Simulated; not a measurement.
Si2HOClF2 at 2 levels of theory: results, times and hardware

Si2HOClF2 has 7 atoms, and is taken here as neutral and with spin multiplicity 1. A run at the r²SCAN-D4/def2-SVP level (101 basis functions) took 1.8 s, on 1 thread of an Intel Xeon 6975P-C (Granite Rapids).

Neighbour distances: Si–Cl 1.98 Å, Si–F 1.63 Å, Si–O 1.51 Å, Si–H 1.44 Å. No bond of normal length joins SiHOCl and SiF2, which come within 2.48 Å. Single points, computed with an electronic-structure code. Each run used 1 thread of an Intel Xeon 6975P-C (Granite Rapids).

Method     Basis                     Energy (hartree)  HOMO–LUMO gap (eV)  Wall time  Notes
r²SCAN-D4  def2-SVP (101 functions)  −1314.08735       3.41                1.8 s      no search from other starts
HF         STO-3G (43 functions)     −1296.27954       –                   0.26 s

No cost ratio is given, since the runs differ in settings.

The r²SCAN-D4/def2-SVP run was launched with:
    dft run input.yaml --threads 1 --pin off --max-ram 2610MiB --events-out events.jsonl --progress --plain --runs-dir runs

Times are wall-clock times, each measured once on a host shared with other jobs, which makes it rough. The program was a development build of December 2026, and later builds may differ in speed. Unless noted, its times include a search for a lower state from other starts. The results hold for the settings shown, and need not be converged.
